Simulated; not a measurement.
# How long does r²SCAN take for TiC3?

The system is a crystal of composition TiC3. A relaxation of cell and atoms at the r²SCAN level (4 atoms, 6×6×6 k mesh) needed 37 s, on 1 thread of an AMD EPYC 7R43 (Zen 3). Every run below took under a minute.

Starting cell: 4 atoms, space group Pm-3m, edges of 3.610 Å, angles of 90°, 11.76 Å³ per atom. Relaxations of cell and atoms, computed with an electronic-structure code. Settings: a 6×6×6 k mesh; no spin polarisation.
- PBE (plane waves to 420 eV with PAW): 7.3 s on 1 thread of an Intel Xeon 6975P-C (Granite Rapids); relaxed volume 16.74 Å³/atom, no gap
- r²SCAN (plane waves to 500 eV with PAW): 37 s on 1 thread of an AMD EPYC 7R43 (Zen 3); relaxed volume 16.59 Å³/atom, no gap

No cost ratio is given, since the runs differ in hardware and settings.

The r²SCAN run was launched with `dft run input.yaml --threads 1 --pin off --max-ram 2560MiB --backend cpu --events-out ev --progress --plain --runs-dir out`.

Times are wall-clock times, each measured once on a shared host, where other jobs can slow it. The times of the program are those of a development build of December 2026. The results hold for the settings shown, and need not be converged.
